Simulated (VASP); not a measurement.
What PBE and r²SCAN cost for B6As6

The system is a supercell of composition B6As6. A run at the r²SCAN level (12 atoms, 9×9×2 k mesh) needed 5.2 min in VASP, with 1 MPI rank on an Intel Xeon 6975P-C (Granite Rapids). Every run below took under ten minutes.

Cell: 12 atoms, edges of 3.382, 3.382 and 16.567 Å, angles of 90°, 90° and 120°, 13.67 Å³ per atom. Single point with forces and stress, run with VASP 6.6.1. Settings: plane waves to 460 eV with PAW (As, B); a 9×9×2 k mesh; no spin polarisation. r²SCAN took 5.2 min with 1 MPI rank on an Intel Xeon 6975P-C (Granite Rapids). Result: gap 1.48 eV, pressure 0.4 GPa.

The time of r²SCAN includes a first step with PBE, which took 1.7 min.

Another structure of this composition: 12 atoms, edges of 3.401, 3.401 and 16.660 Å, angles of 90°, 90° and 120°, 13.90 Å³ per atom. Single point with forces and stress, run with VASP 6.6.1. Settings: plane waves to 420 eV with PAW (As, B); a 9×9×2 k mesh; no spin polarisation. PBE took 2.3 min with 1 MPI rank on an Intel Xeon (Emerald Rapids). Result: gap 1.30 eV, pressure 0.6 GPa.

A busy host probably lengthened the run of PBE.

Each step of the r²SCAN run was launched with:
    mpirun -np 1 vasp_std > vasp.out

Each time is the wall time of a single run on a shared host, where other jobs can slow it. Gaps lie between the cell's highest filled and lowest empty level on the k mesh. Results belong to these settings; their convergence is not shown here.
